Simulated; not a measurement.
# The cost of calculations on C2H7FOSi

C2H7FOSi (SMILES CC(O)(F)[SiH3]) has 12 atoms, and is taken here as neutral and with spin multiplicity 3, which need not be its ground state. A run at the MP2/pcseg-2 level (252 basis functions) took 20 s, on 4 threads of an Intel Xeon Platinum 8581C (Emerald Rapids).

Neighbour distances include: Si–C 1.92 Å, C–F 1.41 Å, C–O 1.39 Å, C–C 1.50 Å. Single points, computed with an electronic-structure code. Settings: unrestricted. Each one ran with 4 threads of an Intel Xeon Platinum 8581C (Emerald Rapids).
- r²SCAN50 (def2-TZVPP, 264 functions; scalar-relativistic): 29 s; energy −545.31785 hartree
- MP2 (pcseg-2, 252 functions; 9 frozen orbitals): 20 s; energy −543.79231 hartree, correlation energy −0.90340 hartree

No cost ratio is given, since the runs differ in settings.

The MP2/pcseg-2 run was launched with `dft run in.yaml --threads 4 --pin off --events-out ev --progress --plain --max-ram 10444MiB`.

Each time is the wall time of a single run on a shared host, where other jobs can slow it. The times of the program are those of a development build of December 2026. Unless noted, its times include a search for a lower state from other starts. The results hold for the settings shown, and need not be converged.
